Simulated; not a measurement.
# How long does CCSD(T) take for CH4B2N?

CH4B2N has 8 atoms, and is taken here with a charge of −1 and with spin multiplicity 1. A run at the CCSD(T)/def2-TZVPPD level (216 basis functions) needed 77 s, on 2 threads of an Arm Neoverse V2. Every run below took under five minutes.

Neighbour distances include: C–N 1.67 Å, B–N 1.38 to 1.57 Å, B–C 1.51 to 1.58 Å, C–H 1.10 Å. Single points, run with an electronic-structure code. Settings: def2-TZVPPD (216 functions). Each one ran with 2 threads of an Arm Neoverse V2.

| Method | Energy (hartree) | Correlation energy (hartree) | HOMO–LUMO gap (eV) | Wall time | Notes |
| --- | --- | --- | --- | --- | --- |
| PBE-D4 | −144.80898 | – | – | 2.7 s |  |
| r²SCAN-D4 | −144.91626 | – | – | 4.7 s |  |
| B3LYP-D4 | −145.02632 | – | – | 3.6 s |  |
| PBE0-D4 | −144.82271 | – | 4.74 | 3.4 s |  |
| ωB97M-V | −144.94003 | – | – | 10 s |  |
| CCSD(T) | −144.67138 | −0.65759 | – | 77 s | 4 frozen orbitals |

On like hardware and at like settings, r²SCAN-D4 took about 1.7 times as long as PBE-D4, ωB97M-V about 3.7 times and CCSD(T) about 29 times.

The CCSD(T) run was launched with `dft run in.yaml --threads 2 --pin off --events-out ev --progress --plain --max-ram 4352MiB`.

Times are wall-clock times, each measured once on a shared host, where other jobs can slow it. The times of the program are those of a development build of December 2026. Unless noted, its times include a search for a lower state from other starts. Results belong to these settings; their convergence is not shown here.
